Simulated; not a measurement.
# How long does PBE0 take for SnHOCl?

SnHOCl (SMILES [OH][Sn][Cl]) has 4 atoms, and is taken here as neutral and with spin multiplicity 3, which need not be its ground state. A run at the PBE0/def2-TZVPD level (151 basis functions) took 6.3 s, on 2 threads of an Arm Neoverse V1. Every run below took under ten seconds.

Neighbour distances: Sn–Cl 2.39 Å, Sn–O 1.97 Å, O–H 0.96 Å. Single point, run with an electronic-structure code. Settings: def2-TZVPD (151 functions); unrestricted; core potential. PBE0 took 6.3 s on 2 threads of an Arm Neoverse V1. Result: energy −750.12328 hartree.

Another geometry was used too. Neighbour distances: Sn–Cl 2.38 Å, Sn–O 2.02 Å, O–H 0.95 Å. Single point, computed with an electronic-structure code. Settings: def2-SVP (63 functions); unrestricted; no search from other starts; core potential. r²SCAN-D4 took 1.8 s on 2 threads of an Arm Neoverse V1. Result: energy −750.08964 hartree.

The PBE0/def2-TZVPD run was launched with `dft run input.yaml --threads 2 --pin off --max-ram 4350MiB --events-out events.jsonl --progress --plain --runs-dir runs`.

Times are wall-clock times, each measured once on a shared host, where other jobs can slow it. The times of the program are those of a development build of December 2026. Unless noted, its times include a search for a lower state from other starts. The results hold for the settings shown, and need not be converged.
